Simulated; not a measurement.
# How long does CCSD(T) take for BSi3?

BSi3 has 4 atoms, and is taken here with a charge of −1 and with spin multiplicity 5, which need not be its ground state. A run at the CCSD(T)/def2-TZVPPD level (181 basis functions) took 33 s, on 2 threads of an Arm Neoverse V2, building on an earlier run. Every run below took under a minute.

Neighbour distances: Si–Si 2.34 Å, B–Si 1.91 to 2.27 Å. Single points, run with an electronic-structure code. Settings: unrestricted; no search from other starts. Each one ran with 2 threads of an Arm Neoverse V2.

| Method | Basis | Energy (hartree) | Correlation energy (hartree) | Wall time | Notes |
| --- | --- | --- | --- | --- | --- |
| PBE-D4 | def2-TZVPD (166 functions) | −892.75795 | – | 4.2 s | started from an earlier run |
| revPBE-D4 | def2-TZVPD (166 functions) | −893.06427 | – | 4.1 s | started from an earlier run |
| r²SCAN-D4 | def2-TZVPD (166 functions) | −893.12998 | – | 12 s | started from an earlier run |
| HF | STO-3G (32 functions) | −880.70985 | – | 0.15 s |  |
| BHLYP-D4 | def2-TZVPD (166 functions) | −893.18484 | – | 16 s | started from an earlier run |
| PBE0-D4 | def2-TZVPD (166 functions) | −892.82556 | – | 6.5 s | started from an earlier run |
| ωB97X-V | def2-TZVPD (166 functions) | −893.02908 | – | 44 s | started from an earlier run |
| B2PLYP | def2-TZVPD (166 functions) | −892.81740 | – | 10 s | 16 frozen orbitals; started from an earlier run |
| MP2 | def2-TZVPD (166 functions) | −891.72278 | −0.38749 | 3.6 s | 16 frozen orbitals; started from an earlier run |
| RPA@PBE | def2-TZVPD (166 functions) | −891.99415 | −0.71256 | 6.0 s | 16 frozen orbitals; started from an earlier run |
| CCSD(T) | def2-TZVPPD (181 functions) | −891.79759 | −0.46215 | 33 s | 16 frozen orbitals; started from an earlier run |

No ratio to PBE-D4/def2-TZVPD is drawn for the higher levels, because of different settings or a start from an earlier run. The highest filled level lies above zero in at least one run, where the extra charge is then held only by the finite basis. ⟨S²⟩ of the unrestricted determinant reaches 6.35, against 6.00 for a pure spin state. The T1 diagnostic reaches 0.058, so coupled cluster is less dependable here than usual.

The CCSD(T)/def2-TZVPPD run was launched with `dft run in.yaml --threads 2 --pin off --events-out ev --progress --plain --max-ram 4352MiB`.

Times are wall-clock times, each measured once on a shared host, where other jobs can slow it. The times of the program are those of a development build of December 2026. Results belong to these settings; their convergence is not shown here.
